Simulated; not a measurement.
Timings for C4H4F3NOSi: r²SCAN and PBE0

C4H4F3NOSi (SMILES FC(F)(F)c1coc([SiH3])n1) has 14 atoms, and is taken here as neutral and with spin multiplicity 3, which need not be its ground state. A run at the PBE0/def2-SVPD level (248 basis functions) took 68 s, on 2 threads of an Intel Xeon at 2.5 GHz (Skylake/Cascade Lake). Every run below took under five minutes.

Neighbour distances include: Si–C 1.89 Å, C–F 1.34 to 1.35 Å, C–O 1.35 to 1.38 Å, C–N 1.30 to 1.37 Å. Single point, run with an electronic-structure code. Settings: def2-SVPD (248 functions); unrestricted. PBE0 took 68 s on 2 threads of an Intel Xeon at 2.5 GHz (Skylake/Cascade Lake). Result: energy −872.45306 hartree.

Another geometry was used too. Neighbour distances include: Si–C 1.88 Å, C–F 1.34 to 1.35 Å, C–O 1.34 to 1.35 Å, C–N 1.30 to 1.36 Å. Single point, run with an electronic-structure code. Settings: def2-SVP (164 functions); unrestricted; no search from other starts. r²SCAN-D4 took 17 s on 2 threads of an Intel Xeon at 2.5 GHz (Skylake/Cascade Lake). Result: energy −872.83199 hartree.

The PBE0/def2-SVPD run was launched with:
    dft run input.yaml --threads 2 --pin off --max-ram 5220MiB --events-out events.jsonl --progress --plain --runs-dir runs

Times are wall-clock times, each measured once on a shared host, where other jobs can slow it. The program was a development build of December 2026, and later builds may differ in speed. Unless noted, its times include a search for a lower state from other starts. Results belong to these settings; their convergence is not shown here.
